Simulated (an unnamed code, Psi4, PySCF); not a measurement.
# The cost of calculations on Cu2

Cu2 (SMILES [Cu][Cu]) has 2 atoms, and is taken here as neutral and with spin multiplicity 1. A run at the CCSD(T)/def2-SVPD level (68 basis functions) finished in 7.5 s in the unnamed code, on 1 thread of an Arm Neoverse V2.

Neighbour distances: Cu–Cu 2.22 Å. Single points, computed with the unnamed code. Settings: def2-SVPD (68 functions). Hardware for each run: 1 thread of an Arm Neoverse V2.

| Method | Energy (hartree) | Correlation energy (hartree) | HOMO–LUMO gap (eV) | Wall time | Notes |
| --- | --- | --- | --- | --- | --- |
| PBE | −3280.05139 | – | 1.36 | 11 s |  |
| SVWN5 | −3275.03290 | – | 1.42 | 6.6 s |  |
| r²SCAN | −3280.51062 | – | 1.68 | 9.6 s |  |
| HF | −3277.39749 | – | 6.69 | 1.4 s |  |
| B3LYP | −3280.64910 | – | 3.17 | 4.8 s |  |
| HSE06 | −3280.05408 | – | 2.80 | 6.6 s |  |
| ωB97M-V | −3280.36509 | – | 6.79 | 75 s |  |
| PBE-QIDH | −3279.47009 | – | – | 9.9 s | 10 frozen orbitals |
| MP2 | −3278.16777 | −0.77028 | – | 2.2 s | 10 frozen orbitals |
| RPA@PBE | −3278.32544 | −0.97970 | – | 17 s | 10 frozen orbitals |
| CCSD(T) | −3278.12450 | −0.72701 | – | 7.5 s | 10 frozen orbitals |

With matching settings and hardware, ωB97M-V took about 7.8 times as long as r²SCAN, and PBE-QIDH about as long. No ratio to r²SCAN is drawn for MP2, RPA@PBE or CCSD(T), because of different settings, searches for a lower state or possibly different loads on the hosts. MP2 gives 106 % of the correlation energy of CCSD(T).

The geometry is the same as above. Single points, computed with Psi4 1.11. Settings: def2-SVPD (68 functions).

| Method | Energy (hartree) | Correlation energy (hartree) | HOMO–LUMO gap (eV) | Hardware | Notes |
| --- | --- | --- | --- | --- | --- |
| PBE | −3280.05140 | – | 1.36 | 1 thread, Intel Xeon 6975P-C (Granite Rapids) |  |
| r²SCAN | −3280.51024 | – | 1.68 | 1 thread, Intel Xeon Platinum 8488C (Sapphire Rapids) | also forces |
| HF | −3277.39749 | – | 6.69 | 1 thread, Intel Xeon Platinum 8488C (Sapphire Rapids) | also forces |
| PBE0 | −3280.05911 | – | 3.53 | 1 thread, Intel Xeon Platinum 8488C (Sapphire Rapids) |  |
| DSD-PBEP86 | −3279.11959 | – | – | 1 thread, Intel Xeon Platinum 8488C (Sapphire Rapids) | 10 frozen orbitals; density fitting for correlation |
| MP2 | −3278.16777 | −0.77028 | – | 1 thread, Intel Xeon Platinum 8488C (Sapphire Rapids) | 10 frozen orbitals |
| MP3 | −3278.03750 | −0.64002 | – | 1 thread, Intel Xeon Platinum 8488C (Sapphire Rapids) | 10 frozen orbitals |
| CCSD | −3278.08902 | −0.69154 | – | 1 thread, Intel Xeon Platinum 8488C (Sapphire Rapids) | 10 frozen orbitals |

With matching settings and hardware, MP3 took about as long as MP2. No ratio to MP2 is drawn for CCSD, because of possibly different loads on the hosts. MP2 gives 111 % of the correlation energy of CCSD.

The geometry is the same as above. Single points, computed with PySCF 2.14.0. Each run used 1 thread of an Arm Neoverse V1.

| Method | Basis | Energy (hartree) | Correlation energy (hartree) | HOMO–LUMO gap (eV) | Notes |
| --- | --- | --- | --- | --- | --- |
| PBE | def2-SVPD (68 functions) | −3280.05139 | – | 1.36 |  |
| r²SCAN | def2-SVPD (68 functions) | −3280.51063 | – | 1.68 |  |
| PBE0 | def2-SVPD (68 functions) | −3280.05911 | – | 3.53 |  |
| B2PLYP | def2-SVPD (68 functions) | −3279.92621 | – | – | 10 frozen orbitals |
| CISD | ma-def2-SVP (60 functions) | −3277.79686 | −0.39321 | – | Cartesian functions; also forces |
| CCSD(T) | def2-SVPD (68 functions) | −3278.12450 | −0.72701 | – | 10 frozen orbitals |

Neighbour distances at the start: Cu–Cu 2.28 Å. Geometry optimisations, computed with the unnamed code. Settings: def2-TZVPP (128 functions). Each one ran with 2 threads of an Intel Xeon at 2.5 GHz (Skylake/Cascade Lake).

| Method | Energy (hartree) | Wall time | Notes |
| --- | --- | --- | --- |
| PBE-D4 | −3280.56832 | 12 s |  |
| r²SCAN-D4 | −3281.01135 | 27 s |  |
| B3LYP-D4 | −3281.15360 | 21 s |  |
| B2PLYP | −3280.48857 | 56 s | 18 frozen orbitals |

No ratio to PBE-D4 is drawn for r²SCAN-D4, B3LYP-D4 or B2PLYP, because of possibly different numbers of steps.

The CCSD(T)/def2-SVPD (unnamed code) run was launched with `dft run in.yaml --threads 1 --pin off --max-ram 3480MiB --events-out events.jsonl --progress --plain --runs-dir runs`.

Times are wall-clock times, each measured once on a host shared with other jobs, which makes it rough. The times of the unnamed code are those of a development build of December 2026. Unless noted, its times include a search for a lower state from other starts. Results belong to these settings; their convergence is not shown here.
